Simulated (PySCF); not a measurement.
# C3ClF7 at 2 levels of theory: results, times and hardware

C3ClF7 (SMILES FC(F)(F)C(F)(F)C(F)(F)Cl) has 11 atoms, and is taken here as neutral and with spin multiplicity 1. An NMR calculation at the PBE0/pcSseg-1 level (194 basis functions) needed 22 s in PySCF, on 2 threads of an Intel Xeon Platinum 8259CL (Cascade Lake). Every run below took under five minutes.

Neighbour distances: C–Cl 1.76 Å, C–F 1.32 to 1.33 Å, C–C 1.55 Å. NMR calculations, run with PySCF 2.14.0 (with in-house routines). Settings: density fitting. Each one ran with 2 threads of an Intel Xeon Platinum 8259CL (Cascade Lake).
- PBE0 (pcSseg-1, 194 functions; also field gradients): 22 s; mean C shielding 63.0 ppm, HOMO–LUMO gap 9.91 eV
- ωB97X-D (pcSseg-2, 403 functions): 92 s; mean C shielding 57.9 ppm, HOMO–LUMO gap 13.54 eV

No ratio is drawn from the two times, since the runs differ in settings.

Times are wall-clock times, each measured once on a shared host, where other jobs can slow it. Results belong to these settings; their convergence is not shown here.
